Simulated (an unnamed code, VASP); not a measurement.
# How long does r²SCAN take for Sc6Rh7Al16?

The system is a periodic cell of composition Sc6Rh7Al16. A run at the r²SCAN level (29 atoms, 5×5×5 k mesh) needed 2.0 min in the unnamed code, on 1 thread of an Arm Neoverse V2.

Cell: 29 atoms, space group Fm-3m, edges of 8.762 Å, angles of 60°, 16.40 Å³ per atom. Single points with forces and stress, computed with the unnamed code. Settings: no spin polarisation. Hardware for each run: 1 thread of an Arm Neoverse V2.
- PBE (plane waves to 420 eV with PAW; 4×4×4 mesh): 28 s; no gap, pressure −0.7 GPa, largest force 0.152 eV/Å
- r²SCAN (plane waves to 500 eV with PAW; 5×5×5 mesh; also populations and field gradients): 2.0 min; no gap, pressure −3.0 GPa, largest force 0.122 eV/Å

No cost ratio is given, since the runs differ in settings.

The cell is the same as above. Single point with forces, stress and field gradients, computed with VASP 6.6.1. Settings: plane waves to 440 eV with PAW (Al, Rh_pv, Sc_sv); a 5×5×5 k mesh; no spin polarisation. r²SCAN result: no gap, pressure −3.1 GPa, largest force 0.131 eV/Å.

The r²SCAN (unnamed code) run was launched with `dft run input.yaml --threads 1 --pin off --max-ram 2560MiB --backend cpu --events-out ev --progress --plain --runs-dir out`.

Times are wall-clock times, each measured once on a shared host, where other jobs can slow it. The unnamed code was a development build of December 2026, and later builds may differ in speed. The results hold for the settings shown, and need not be converged.
